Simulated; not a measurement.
The cost of calculations on C3H10O2Si2

C3H10O2Si2 (SMILES C[SiH]1CCO[SiH2]O1) has 17 atoms, and is taken here as neutral and with spin multiplicity 1. A run at the CCSD(T)/def2-SVP level (156 basis functions) took 38 s, on 4 threads of an Arm Neoverse V1.

Neighbour distances include: Si–O 1.66 to 1.68 Å, Si–C 1.87 to 1.90 Å, C–O 1.42 Å, C–C 1.54 Å. Single points, computed with an electronic-structure code. Each run used 4 threads of an Arm Neoverse V1.

Method   Basis                       Energy (hartree)  Correlation energy (hartree)  Wall time  Notes
MP2      def2-TZVPP (379 functions)  −848.53948        −1.22406                      12 s       15 frozen orbitals
CCSD(T)  def2-SVP (156 functions)    −847.85476        −1.07620                      38 s       15 frozen orbitals

No ratio is drawn from the two times, since the runs differ in settings.

Another geometry was used too. Neighbour distances include: Si–O 1.62 to 1.64 Å, Si–C 1.89 to 1.91 Å, C–O 1.41 Å, C–C 1.53 Å. Single point, computed with an electronic-structure code. Settings: def2-SVP (156 functions); no search from other starts. r²SCAN-D4 took 2.5 s on 4 threads of an Arm Neoverse V1. Result: energy −849.31562 hartree.

The CCSD(T)/def2-SVP run was launched with:
    dft run input.yaml --threads 4 --pin off --max-ram 7830MiB --events-out events.jsonl --progress --plain --runs-dir runs

Times are wall-clock times, each measured once on a shared host, where other jobs can slow it. The times of the program are those of a development build of December 2026. Unless noted, its times include a search for a lower state from other starts. Results belong to these settings; their convergence is not shown here.
